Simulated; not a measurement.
# Li3AgCuN2: results and run times by method

The system is a crystal of composition Li3AgCuN2. A run at the r²SCAN level (7 atoms, 12×12×4 k mesh) took 23 s, on 1 thread of an Intel Xeon 6975P-C (Granite Rapids).

Cell: 7 atoms, space group P3m1, edges of 3.088, 3.088 and 10.822 Å, angles of 90°, 90° and 120°, 12.76 Å³ per atom. Single points with forces and stress, run with an electronic-structure code. Settings: no spin polarisation. Hardware for each run: 1 thread of an Intel Xeon 6975P-C (Granite Rapids).

| Method | Basis | k mesh | Gap (eV) | Pressure (GPa) | Largest force (eV/Å) | Wall time |
| --- | --- | --- | --- | --- | --- | --- |
| PBE | PAW, 420 eV | 12×12×2 | none | 0.1 | 0.025 | 6.2 s |
| r²SCAN | PAW, 500 eV | 12×12×4 | none | −2.1 | 0.398 | 23 s |

No cost ratio is given, since the runs differ in settings.

The r²SCAN run was launched with `dft run input.yaml --threads 1 --pin off --max-ram 2560MiB --backend cpu --events-out ev --progress --plain --runs-dir out`.

Times are wall-clock times, each measured once on a shared host, where other jobs can slow it. The times of the program are those of a development build of December 2026. The results hold for the settings shown, and need not be converged.
